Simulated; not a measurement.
# C2H4N2O at 2 levels of theory: results, times and hardware

C2H4N2O (SMILES N=C=C(N)O) has 9 atoms, and is taken here as neutral and with spin multiplicity 3, which need not be its ground state. A run at the CAM-B3LYP/pcseg-2 level (206 basis functions) finished in 40 s, on 2 threads of an Arm Neoverse V2.

Neighbour distances include: C–O 1.37 Å, C–N 1.23 to 1.40 Å, C–C 1.31 Å, O–H 0.96 Å. Single point, run with an electronic-structure code. Settings: def2-SVP (90 functions); restricted open-shell. BHLYP took 2.2 s on 2 threads of an Arm Neoverse V2. Result: energy −262.81459 hartree.

Another geometry was used too. Neighbour distances include: C–O 1.36 Å, C–N 1.38 to 1.40 Å, C–C 1.18 Å, O–H 0.86 Å. The geometry need not be a minimum. Single point with forces, computed with an electronic-structure code. Settings: pcseg-2 (206 functions); restricted open-shell. CAM-B3LYP took 40 s on 2 threads of an Arm Neoverse V2. Result: energy −262.96387 hartree, dipole 1.63 D.

The CAM-B3LYP/pcseg-2 run was launched with `dft run in.yaml --threads 2 --pin off --events-out ev --progress --plain --max-ram 4352MiB`.

Each time is the wall time of a single run on a host shared with other jobs, which makes it rough. The program was a development build of December 2026, and later builds may differ in speed. Unless noted, its times include a search for a lower state from other starts. The results hold for the settings shown, and need not be converged.
